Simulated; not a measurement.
# What PBE and CCSD(T) cost for TiSiH4O4F4

TiSiH4O4F4 has 14 atoms, and is taken here as neutral and with spin multiplicity 1. A run at the CCSD(T)/def2-SVP level (163 basis functions) took 72 s, on 8 threads of an Intel Xeon Platinum 8259CL (Cascade Lake).

Neighbour distances include: Ti–Si 3.10 Å, Ti–F 2.68 Å, Ti–O 1.76 to 1.91 Å, Si–F 1.60 to 1.91 Å. No bond of normal length joins TiSiH3O4F4 and H, which come within 1.13 Å. The geometry comes from a search for a transition state. Single points, run with an electronic-structure code. Each one ran with 8 threads of an Intel Xeon Platinum 8259CL (Cascade Lake).

| Method | Basis | Energy (hartree) | Dipole (D) | Wall time | Notes |
| --- | --- | --- | --- | --- | --- |
| LDA | def2-TZVPP | −1834.64038 | 3.43 | 3.2 s | also forces |
| PBE-D4 | def2-TZVPP | −1841.42573 | 3.37 | 4.5 s | also forces |
| B97M-V | def2-TZVPP | −1841.93382 | 3.39 | 13 s | also forces |
| r²SCAN-D4 | def2-TZVPP | −1842.12339 | 3.40 | 7.0 s | also forces |
| B3LYP-D4 | def2-TZVPP | −1842.51257 | 3.42 | 11 s | also forces |
| PBE0-D4 | def2-TZVPP | −1841.43866 | 3.43 | 10 s | also forces |
| ωB97M-V | def2-TZVPP | −1842.20294 | 3.41 | 20 s | also forces |
| PBE-QIDH | def2-TZVPP | −1841.15211 | – | 14 s |  |
| MP2 | def2-TZVPP | −1840.20375 | – | 10 s |  |
| CCSD(T) | def2-SVP (163 functions) | −1838.51616 | – | 72 s |  |

At the same numerical settings on the same kind of machine, r²SCAN-D4/def2-TZVPP took about 1.5 times as long as PBE-D4/def2-TZVPP, and ωB97M-V/def2-TZVPP about 4.5 times. No ratio to PBE-D4/def2-TZVPP is drawn for PBE-QIDH/def2-TZVPP, MP2/def2-TZVPP or CCSD(T)/def2-SVP, since the runs differ in settings.

The CCSD(T)/def2-SVP run was launched with `dft run input.yaml --threads 8 --pin off --max-ram 18432MiB --backend cpu --events-out ev --progress --plain --runs-dir out`.

Times are wall-clock times, each measured once on a shared host, where other jobs can slow it. The program was a development build of December 2026, and later builds may differ in speed. Unless noted, its times include a search for a lower state from other starts. Results belong to these settings; their convergence is not shown here.
